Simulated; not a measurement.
# What PBE and r²SCAN cost for Mg5ZrN2

The system is a crystal of composition Mg5ZrN2. A run at the r²SCAN level (8 atoms, 12×12×2 k mesh) finished in 26 s, on 1 thread of an Arm Neoverse V2. Every run below took under a minute.

Cell: 8 atoms, space group P-3m1, edges of 3.213, 3.213 and 15.369 Å, angles of 90°, 90° and 120°, 17.17 Å³ per atom. Single points with forces and stress, run with an electronic-structure code. Settings: no spin polarisation. Each run used 1 thread of an Arm Neoverse V2.
- PBE (plane waves to 420 eV with PAW; 6×6×2 mesh): 4.7 s; no gap, pressure 0.0 GPa, largest force 0.048 eV/Å
- r²SCAN (plane waves to 500 eV with PAW; 12×12×2 mesh): 26 s; no gap, pressure −1.2 GPa, largest force 0.110 eV/Å

No cost ratio is given, since the runs differ in settings.

The r²SCAN run was launched with `dft run input.yaml --threads 1 --pin off --max-ram 2560MiB --backend cpu --events-out ev --progress --plain --runs-dir out`.

Each time is the wall time of a single run on a host shared with other jobs, which makes it rough. The times of the program are those of a development build of December 2026. Results belong to these settings; their convergence is not shown here.
